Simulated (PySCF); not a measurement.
How long does TPSSh take for CHDyN?

CHDyN has 4 atoms, and is taken here with a charge of +3 and with spin multiplicity 1. A run at the TPSSh level (66 basis functions) needed 9.2 s in PySCF, on 2 threads of an Intel Xeon at 2.5 GHz (Skylake/Cascade Lake), building on an earlier run. Every run below took under ten seconds.

Neighbour distances: Dy–N 2.21 Å, C–N 1.17 Å, C–H 1.12 Å. Single points with forces, run with PySCF 2.14.0. Settings: Dy lcecp-1-SVP with ECP55, N def2-SVP, C def2-SVP, H def2-SVP (66 functions); density fitting; 9 f electrons in the core, outside the multiplicity; started from an earlier run. Hardware for each run: 2 threads of an Intel Xeon at 2.5 GHz (Skylake/Cascade Lake).

Method  Energy (hartree)  HOMO–LUMO gap (eV)  Wall time
PBE     −129.00129        4.93                8.0 s
TPSSh   −129.12011        6.05                9.2 s

No cost ratio is given, because of a start from an earlier run.

The TPSSh run was launched with:
    OMP_NUM_THREADS=2 python run.py

Each time is the wall time of a single run on a shared host, where other jobs can slow it. The results hold for the settings shown, and need not be converged.
